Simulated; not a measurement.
# V2Sn at 2 levels of theory: results, times and hardware

The system is a crystal of composition V2Sn. A relaxation of cell and atoms at the r²SCAN level (6 atoms, 12×12×8 k mesh) took 14 min, on 1 thread of an Intel Xeon Platinum 8259CL (Cascade Lake).

Starting cell: 6 atoms, space group P6_3/mmc, edges of 4.631, 4.631 and 5.499 Å, angles of 90°, 90° and 120°, 17.02 Å³ per atom. Relaxation of cell and atoms, run with an electronic-structure code. Further output: populations and fields on a grid. Settings: plane waves to 500 eV with PAW; a 12×12×8 k mesh; spin-polarised. r²SCAN took 14 min on 1 thread of an Intel Xeon Platinum 8259CL (Cascade Lake). Result: relaxed volume 17.03 Å³/atom, no gap, net moment 1.45 μB.

Starting cell: 6 atoms, space group P6_3/mmc, edges of 4.594, 4.594 and 5.448 Å, angles of 90°, 90° and 120°, 16.60 Å³ per atom. Relaxation of cell and atoms, computed with an electronic-structure code. Further output: populations. Settings: plane waves to 420 eV with PAW; a 12×12×8 k mesh; spin-polarised. PBEsol took 7.6 min on 1 thread of an Arm Neoverse V2. Result: relaxed volume 15.63 Å³/atom, no gap, net moment 1.62 μB.

The r²SCAN run was launched with `dft run input.yaml --threads 1 --pin off --max-ram 2560MiB --backend cpu --events-out ev --progress --plain --runs-dir out`.

Each time is the wall time of a single run on a shared host, where other jobs can slow it. The times of the program are those of a development build of December 2026. With spin, its times can include a search for a lower state. Some runs may not have reached the lowest state. The results hold for the settings shown, and need not be converged.
